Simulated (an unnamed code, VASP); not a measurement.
# How long does r²SCAN take for BiP?

The system is a crystal of composition BiP. A relaxation at fixed volume at the r²SCAN level (2 atoms, 10×10×10 k mesh) finished in 28 s in the unnamed code, on 2 threads of an Arm Neoverse V2.

Starting cell: 2 atoms, space group P-6m2, edges of 3.942, 3.942 and 3.774 Å, angles of 90°, 90° and 120°, 25.40 Å³ per atom. Relaxation at fixed volume, computed with the unnamed code. Settings: plane waves to 500 eV with PAW; a 10×10×10 k mesh; no spin polarisation. r²SCAN took 28 s on 2 threads of an Arm Neoverse V2. Result: no gap.

The cell is the same as at the start above. Single point with forces, stress and fields on a grid, run with VASP 6.6.1. Settings: plane waves to 520 eV with PAW (Bi_d, P); a 6×6×6 k mesh; no spin polarisation; PBE. Result: no gap, pressure −0.2 GPa.

The r²SCAN run was launched with `dft run input.yaml --threads 2 --pin off --max-ram 2662MiB --backend cpu --events-out ev --progress --plain --runs-dir out`.

Each time is the wall time of a single run on a shared host, where other jobs can slow it. The times of the unnamed code are those of a development build of December 2026. Results belong to these settings; their convergence is not shown here.
